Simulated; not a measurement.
# What r²SCAN and CCSD(T) cost for CH5BrGeOSi

CH5BrGeOSi (SMILES O=C[SiH]([GeH3])Br) has 10 atoms, and is taken here as neutral and with spin multiplicity 1. A run at the CCSD(T)/def2-SVP level (135 basis functions) needed 62 s, on 2 threads of an Intel Xeon at 2.5 GHz (Skylake/Cascade Lake). Every run below took under five minutes.

Neighbour distances include: Si–Br 2.24 Å, Ge–Si 2.38 Å, Si–C 1.94 Å, C–O 1.21 Å. Single points, computed with an electronic-structure code. Hardware for each run: 2 threads of an Intel Xeon at 2.5 GHz (Skylake/Cascade Lake).
- MP2 (def2-TZVPP, 270 functions; 25 frozen orbitals): 33 s; energy −5053.48150 hartree, correlation energy −1.03944 hartree
- CCSD(T) (def2-SVP, 135 functions; 25 frozen orbitals): 62 s; energy −5052.54968 hartree, correlation energy −0.92895 hartree

No ratio is drawn from the two times, since the runs differ in settings.

Another geometry was used too. Neighbour distances include: Si–Br 2.22 Å, Ge–Si 2.33 Å, Si–C 1.92 Å, C–O 1.21 Å. Single point, run with an electronic-structure code. Settings: def2-SVP (135 functions); no search from other starts. r²SCAN-D4 took 5.7 s on 2 threads of an Intel Xeon at 2.5 GHz (Skylake/Cascade Lake). Result: energy −5056.15303 hartree, HOMO–LUMO gap 3.20 eV.

The CCSD(T)/def2-SVP run was launched with `dft run input.yaml --threads 2 --pin off --max-ram 5220MiB --events-out events.jsonl --progress --plain --runs-dir runs`.

Times are wall-clock times, each measured once on a host shared with other jobs, which makes it rough. The times of the program are those of a development build of December 2026. Unless noted, its times include a search for a lower state from other starts. Results belong to these settings; their convergence is not shown here.
